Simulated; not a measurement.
# What PBE and HSE06 cost for LiAl15N16

The system is a supercell of composition LiAl15N16. A run at the HSE06 level (32 atoms, 1×1×1 shifted k mesh) finished in 60 s, on one NVIDIA H100 GPU and 2 threads of an AMD EPYC 7R13 (Zen 3), building on an earlier run.

Cell: 32 atoms, edges of 6.260, 6.260 and 10.036 Å, angles of 90°, 90° and 120°, 10.65 Å³ per atom. Single points with forces, run with an electronic-structure code. Settings: a 1×1×1 shifted k mesh; spin-polarised; total moment held. Hardware for each run: one NVIDIA H100 GPU and 2 threads of an AMD EPYC 7R13 (Zen 3).
- PBE (plane waves to 550 eV with PAW): 25 s; gap 0.50 eV, largest force 0.008 eV/Å, net moment 2.00 μB
- r²SCAN (plane waves to 500 eV with PAW): 30 s; gap 0.64 eV, largest force 0.205 eV/Å, net moment 2.00 μB
- HSE06 (plane waves to 420 eV with PAW; started from an earlier run; also populations, field gradients and analysis of states): 60 s; gap 1.23 eV, largest force 0.316 eV/Å, net moment 2.00 μB

No ratio to PBE is drawn for r²SCAN or HSE06, since the runs differ in settings. At one k point in this cell, the results of HSE06 may be off.

Times are wall-clock times, each measured once on a host shared with other jobs, which makes it rough. Other jobs may have used the GPU too. The program was a development build of December 2026, and later builds may differ in speed. With spin, its times can include a search for a lower state. Gaps lie between the cell's highest filled and lowest empty level on the k mesh. The 1×1×1 mesh is coarse, and a denser one would cost more. The results hold for the settings shown, and need not be converged.
